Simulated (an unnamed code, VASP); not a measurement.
The cost of calculations on Al31SiN32

The system is a supercell of composition Al31SiN32 with a charge of +1 per cell. A run at the HSE06 level (64 atoms, 1×1×1 shifted k mesh) took 7.3 s in the unnamed code, on one NVIDIA GB200 GPU and 8 threads of an Arm Neoverse V2.

Cell: 64 atoms, edges of 8.755 Å, angles of 90°, 10.49 Å³ per atom. Single point with forces, populations and analysis of states, computed with the unnamed code. Settings: plane waves to 420 eV with PAW; a 1×1×1 shifted k mesh; no spin polarisation; symmetry off. HSE06 took 7.3 s on one NVIDIA GB200 GPU and 8 threads of an Arm Neoverse V2. Result: gap 5.49 eV, largest force 0.083 eV/Å.

The cell is the same as above. Single point with forces and stress, computed with VASP 6.6.1. Settings: plane waves to 520 eV with PAW (Al, N, Si); a 1×1×1 shifted k mesh; no spin polarisation; symmetry off; PBEsol. Result: largest force 0.049 eV/Å.

A busy host probably lengthened the run of PBEsol.

The HSE06 run was launched with:
    dft run in.yaml --threads 8 --pin off --max-ram 118750MiB --runs-dir r --events-out ev --progress --plain --backend cuda --devices 0, --max-vram 170GiB

Times are wall-clock times, each measured once on a host shared with other jobs, which makes it rough. Other jobs may have used the GPU too. The times of the unnamed code are those of a development build of December 2026. Gaps lie between the cell's highest filled and lowest empty level on the k mesh. The 1×1×1 mesh is coarse, and a denser one would cost more. The results hold for the settings shown, and need not be converged.
